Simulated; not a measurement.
What PBEsol and HSE06 cost for In2O3

The system is a periodic cell of composition In2O3. A run at the HSE06 level (80 atoms, 1×1×1 shifted k mesh) needed 14 min, on 7 threads of an Arm Neoverse V2.

Cell: 80 atoms, space group P1, edges of 10.161 Å, angles of 90°, 13.12 Å³ per atom. Single points with forces, populations and analysis of states, computed with an electronic-structure code. Settings: plane waves to 420 eV with PAW; a 1×1×1 shifted k mesh; no spin polarisation; symmetry off. Each one ran with 7 threads of an Arm Neoverse V2.

Method  Gap (eV)  Largest force (eV/Å)  Wall time  Notes
PBEsol  1.76      3.818                 2.0 min    also stress
HSE06   3.18      3.797                 14 min

No cost ratio is given, since the runs differ in settings. From PBEsol to HSE06 the gap goes from 1.76 to 3.18 eV. The forces show that the atoms are well away from equilibrium.

The HSE06 run was launched with:
    dft run in.yaml --threads 7 --pin off --max-ram 13300MiB --runs-dir r --events-out ev --progress --plain

Times are wall-clock times, each measured once on a shared host, where other jobs can slow it. The times of the program are those of a development build of December 2026. Gaps are read on the k mesh, which can miss the band edges. Results belong to these settings; their convergence is not shown here.
